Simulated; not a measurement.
# What PBE and MP2 cost for TiAl6

TiAl6 has 7 atoms, and is taken here with a charge of +1 and with spin multiplicity 2. A run at the MP2/def2-TZVP level (267 basis functions) finished in 22 s, on 4 threads of an Arm Neoverse V2, building on an earlier run. Every run below took under five minutes.

Neighbour distances: Ti–Al 2.51 to 2.72 Å, Al–Al 2.74 to 3.02 Å. Single points, computed with an electronic-structure code. Settings: unrestricted; no search from other starts. Hardware for each run: 4 threads of an Arm Neoverse V2.

| Method | Basis | Energy (hartree) | Correlation energy (hartree) | Wall time | Notes |
| --- | --- | --- | --- | --- | --- |
| PBE-D4 | def2-TZVP (267 functions) | −2302.81630 | – | 16 s | started from an earlier run; also forces |
| B97M-V | def2-TZVP (267 functions) | −2303.22702 | – | 63 s | started from an earlier run |
| r²SCAN-D4 | def2-TZVP (267 functions) | −2303.60591 | – | 73 s | started from an earlier run |
| HF | STO-3G (72 functions) | −2273.40505 | – | 1.8 s |  |
| PBE0-D4 | def2-TZVP (267 functions) | −2302.91648 | – | 95 s | started from an earlier run |
| r²SCANh-D4 | def2-TZVP (267 functions) | −2303.57331 | – | 2.3 min | started from an earlier run |
| MP2 | def2-TZVP (267 functions) | −2300.30192 | −0.69434 | 22 s | 35 frozen orbitals; started from an earlier run |

No ratio to PBE-D4/def2-TZVP is drawn for the higher levels, since the runs differ in settings. ⟨S²⟩ of the unrestricted determinant reaches 4.16, against 0.75 for a pure spin state.

The MP2/def2-TZVP run was launched with `dft run in.yaml --threads 4 --pin off --events-out ev --progress --plain --max-ram 4787MiB`.

Each time is the wall time of a single run on a host shared with other jobs, which makes it rough. The times of the program are those of a development build of December 2026. The results hold for the settings shown, and need not be converged.
